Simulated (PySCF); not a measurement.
[The picture that belongs here is missing.]

Figure 1: C4H5B, SMILES `B1C=CC=C1`. Rigid stretch of the C3–H8 bond. Broken-symmetry UHF spin density at ±0.03 e/Å³ (blue: α, red: β).

Computed with PySCF, 6-31G* basis, geometry: GFN2-xTB.

Coordinates in Å:

```
B1       0.0033    1.3315    0.0000
C2      -1.2288    0.3484    0.0000
C3      -0.7457   -0.8976    0.0000
C4       0.7418   -0.9005    0.0000
C5       1.2298    0.3436    0.0000
H6       0.0064    2.4965    0.0000
H7      -2.2847    0.5661    0.0000
H8      -1.3101   -1.8176    0.0000
H9       1.3026   -1.8227    0.0000
H10      2.2865    0.5571    0.0000
```

**How much energy does the stretch cost?**

By CASSCF, 4.6 eV from the lowest point of the scan (1.07 Å) to 3.00 Å; RHF gives 7.9 eV. The fragments aren't relaxed and dynamic correlation is missing, so this isn't a bond dissociation energy.

Command: `OMP_NUM_THREADS=1 python input.py`. 90 s on 1 thread of Intel(R) Xeon(R) Processor @ 2.30GHz (shared host), peak memory 0.22 GiB
